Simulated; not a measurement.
# C3H12BNSi: results and run times by method

C3H12BNSi (SMILES CCB(N)C[SiH3]) has 18 atoms, and is taken here as neutral and with spin multiplicity 1. A geometry optimisation at the B3LYP/6-31G* level (118 basis functions) took 67 s, on 2 threads of an Arm Neoverse V2. Every run below took under five minutes.

Neighbour distances at the start include: Si–C 1.88 Å, C–C 1.55 Å, B–N 1.59 Å, B–C 1.56 to 1.61 Å. Geometry optimisations, run with an electronic-structure code.

| Method | Basis | Energy (hartree) | Dipole (D) | Wall time | Hardware | Notes |
| --- | --- | --- | --- | --- | --- | --- |
| PBE-D4 | STO-3G (46 functions) | −484.47092 | 1.85 | 53 s | 1 thread, Arm Neoverse V2 | no search from other starts |
| B3LYP | 6-31G* (118 functions) | −490.70211 | 1.80 | 67 s | 2 threads, Arm Neoverse V2 |  |

No ratio is drawn from the two times, since the runs differ in hardware and settings.

The B3LYP/6-31G* run was launched with `dft run input.yaml --threads 2 --pin off --max-ram 3072MiB --backend cpu --events-out ev --progress --plain --runs-dir out`.

Times are wall-clock times, each measured once on a host shared with other jobs, which makes it rough. The times of the program are those of a development build of December 2026. Unless noted, its times include a search for a lower state from other starts. Results belong to these settings; their convergence is not shown here.
